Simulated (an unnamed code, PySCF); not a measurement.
# How long does CCSD(T) take for C3H10SSi?

C3H10SSi (SMILES [SiH3]CCCS) has 15 atoms, and is taken here as neutral and with spin multiplicity 1. A run at the CCSD(T)/def2-SVP level (128 basis functions) finished in 40 s in the unnamed code, on 2 threads of an Intel Xeon at 2.5 GHz (Skylake/Cascade Lake).

Neighbour distances include: C–S 1.82 Å, Si–C 1.89 Å, C–C 1.52 to 1.53 Å, S–H 1.35 Å. NMR calculations, computed with PySCF 2.14.0 (with in-house routines). Settings: pcSseg-1 (149 functions); density fitting.

| Method | Mean C shielding (ppm) | Mean H shielding (ppm) | HOMO–LUMO gap (eV) |
| --- | --- | --- | --- |
| B97-D | 150.0 | 29.27 | 5.25 |
| PBE | 151.0 | 29.02 | 5.15 |
| B3LYP | 150.4 | 29.29 | 6.80 |
| PBE0 | 157.5 | 29.15 | 7.31 |

Another geometry was used too. Neighbour distances include: C–S 1.83 Å, Si–C 1.90 Å, C–C 1.53 to 1.54 Å, S–H 1.36 Å. Single points, run with the unnamed code. Hardware for each run: 2 threads of an Intel Xeon at 2.5 GHz (Skylake/Cascade Lake).

| Method | Basis | Energy (hartree) | Correlation energy (hartree) | Wall time | Notes |
| --- | --- | --- | --- | --- | --- |
| MP2 | def2-TZVPP (317 functions) | −806.78765 | −0.83666 | 35 s | 13 frozen orbitals |
| CCSD(T) | def2-SVP (128 functions) | −806.35324 | −0.77156 | 40 s | 13 frozen orbitals |

No ratio is drawn from the two times, since the runs differ in settings.

Another geometry was used too. Neighbour distances include: C–S 1.83 Å, Si–C 1.90 Å, C–C 1.52 to 1.53 Å, S–H 1.33 Å. Single point, computed with the unnamed code. Settings: def2-SVP (128 functions); no search from other starts. r²SCAN-D4 took 3.3 s on 2 threads of an Arm Neoverse V1. Result: energy −807.57916 hartree.

The CCSD(T)/def2-SVP run was launched with `dft run input.yaml --threads 2 --pin off --max-ram 5220MiB --events-out events.jsonl --progress --plain --runs-dir runs`.

Times are wall-clock times, each measured once on a host shared with other jobs, which makes it rough. The times of the unnamed code are those of a development build of December 2026. Unless noted, its times include a search for a lower state from other starts. The results hold for the settings shown, and need not be converged.
